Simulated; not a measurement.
# CH4GaS at 2 levels of theory: results, times and hardware

CH4GaS has 7 atoms, and is taken here as neutral and with spin multiplicity 2. A run at the r²SCAN-D4/def2-SVP level (84 basis functions) needed 2.4 s, on 2 threads of an Arm Neoverse V2.

Neighbour distances: Ga–C 2.29 Å, C–S 1.78 Å, S–H 1.33 Å, C–H 1.09 Å. No bond of normal length joins CH3GaS and H, which come within 1.94 Å. Single points, computed with an electronic-structure code. Settings: unrestricted. Each run used 2 threads of an Arm Neoverse V2.
- r²SCAN-D4 (def2-SVP, 84 functions; no search from other starts): 2.4 s; energy −2363.01693 hartree
- HF (STO-3G, 36 functions): 1.8 s; energy −2333.79009 hartree

No cost ratio is given, since the runs differ in settings. ⟨S²⟩ of the unrestricted determinant reaches 1.12, against 0.75 for a pure spin state.

The r²SCAN-D4/def2-SVP run was launched with `dft run input.yaml --threads 2 --pin off --max-ram 4350MiB --events-out events.jsonl --progress --plain --runs-dir runs`.

Each time is the wall time of a single run on a shared host, where other jobs can slow it. The program was a development build of December 2026, and later builds may differ in speed. Unless noted, its times include a search for a lower state from other starts. Results belong to these settings; their convergence is not shown here.
